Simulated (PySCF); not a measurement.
# C9H9FO2: results and run times by method

C9H9FO2 (SMILES CCOC(=O)c1cccc(F)c1) has 21 atoms, and is taken here as neutral and with spin multiplicity 1. An NMR calculation at the PBE0/pcSseg-1 level (249 basis functions) took 69 s in PySCF, on 2 threads of an AMD EPYC. Every run below took under ten minutes.

Neighbour distances: C–F 1.33 Å, C–O 1.21 to 1.43 Å, C–C 1.39 to 1.51 Å, C–H 1.09 to 1.10 Å. NMR calculations, computed with PySCF 2.14.0 (with in-house routines). Settings: density fitting. Each one ran with 2 threads of an AMD EPYC.

| Method | Basis | Mean C shielding (ppm) | Mean H shielding (ppm) | HOMO–LUMO gap (eV) | Wall time | Notes |
| --- | --- | --- | --- | --- | --- | --- |
| KT2 | pcSseg-2 (558 functions) | 68.4 | 26.42 | 3.98 | 6.2 min |  |
| PBE0 | pcSseg-1 (249 functions) | 66.0 | 26.42 | 5.88 | 69 s | also field gradients |

No ratio is drawn from the two times, since the runs differ in settings.

Times are wall-clock times, each measured once on a host shared with other jobs, which makes it rough. Results belong to these settings; their convergence is not shown here.
